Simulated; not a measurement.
# Timings for C2H7InOS: PBE, CCSD(T) and more

C2H7InOS (SMILES C[CH](O)[InH][SH]) has 12 atoms, and is taken here as neutral and with spin multiplicity 1. A run at the CCSD(T)/def2-TZVPP level (283 basis functions) took 10 s, on one NVIDIA H100 GPU and 2 threads of an AMD EPYC 7R13 (Zen 3). Every run below took under a minute.

Neighbour distances include: In–S 2.40 Å, In–C 2.20 Å, C–O 1.42 Å, C–C 1.52 Å. Single points, computed with an electronic-structure code. Settings: core potential. Each one ran with one NVIDIA H100 GPU and 2 threads of an AMD EPYC 7R13 (Zen 3).

| Method | Basis | Energy (hartree) | Correlation energy (hartree) | HOMO–LUMO gap (eV) | Dipole (D) | Wall time | Notes |
| --- | --- | --- | --- | --- | --- | --- | --- |
| PBE-D4 | def2-TZVPP (283 functions) | −743.70641 | – | 3.41 | 2.79 | 3.3 s | also forces |
| r²SCAN-D4 | def2-TZVPP (283 functions) | −744.01860 | – | 3.85 | 2.90 | 2.8 s | also forces |
| PBE0-D4 | def2-TZVPP (283 functions) | −743.74880 | – | 5.26 | – | 2.2 s |  |
| ωB97M-V | def2-TZVPP (283 functions) | −743.91057 | – | 8.84 | 2.87 | 3.7 s | also forces |
| ωB97X-V | def2-TZVPP (283 functions) | −743.92877 | – | 9.22 | – | 2.8 s |  |
| B2PLYP | def2-TZVPP (283 functions) | −743.58883 | – | – | – | 3.8 s | 12 frozen orbitals |
| MP2 | def2-QZVPP (533 functions) | −742.81994 | −1.31038 | – | – | 4.8 s | 12 frozen orbitals |
| CCSD(T) | def2-TZVPP (283 functions) | −742.63477 | −1.14499 | – | – | 10 s | 12 frozen orbitals |

No ratio to PBE-D4/def2-TZVPP is drawn for the higher levels, because of different settings or a GPU on a shared host.

The CCSD(T)/def2-TZVPP run was launched with `dft run in.yaml --threads 2 --pin off --events-out ev --progress --plain --max-ram 32768MiB --backend cuda --devices 0, --max-vram 18GiB`.

Times are wall-clock times, each measured once on a host shared with other jobs, which makes it rough. Other jobs may have used the GPU too. The program was a development build of December 2026, and later builds may differ in speed. Unless noted, its times include a search for a lower state from other starts. The results hold for the settings shown, and need not be converged.
